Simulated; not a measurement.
Sn31H36: results and run times by method

Sn31H36 has 67 atoms, and is taken here as neutral and with spin multiplicity 3, which need not be its ground state. A run at the PBE0-D4/def2-SVP level (986 basis functions) finished in 95 s, on one NVIDIA H100 GPU and 11 threads of an AMD EPYC 7R13 (Zen 3). Every run below took under five minutes.

Neighbour distances: Sn–Sn 2.80 to 2.82 Å, Sn–H 1.72 to 1.73 Å. Single points, computed with an electronic-structure code. Settings: def2-SVP (986 functions); unrestricted; no search from other starts; density fitting; core potential. Each run used one NVIDIA H100 GPU and 11 threads of an AMD EPYC 7R13 (Zen 3).

Method   Energy (hartree)  Wall time  Notes
PBE-D4   −6665.62871       26 s       started from an earlier run
PBE0-D4  −6665.98022       95 s

No ratio is drawn from the two times, since the runs differ in settings.

The PBE0-D4 run was launched with:
    dft run in.yaml --threads 11 --pin off --events-out ev --progress --plain --max-ram 174080MiB --backend cuda --devices 0, --max-vram 75GiB

Times are wall-clock times, each measured once on a shared host, where other jobs can slow it. The program was a development build of December 2026, and later builds may differ in speed. Results belong to these settings; their convergence is not shown here.
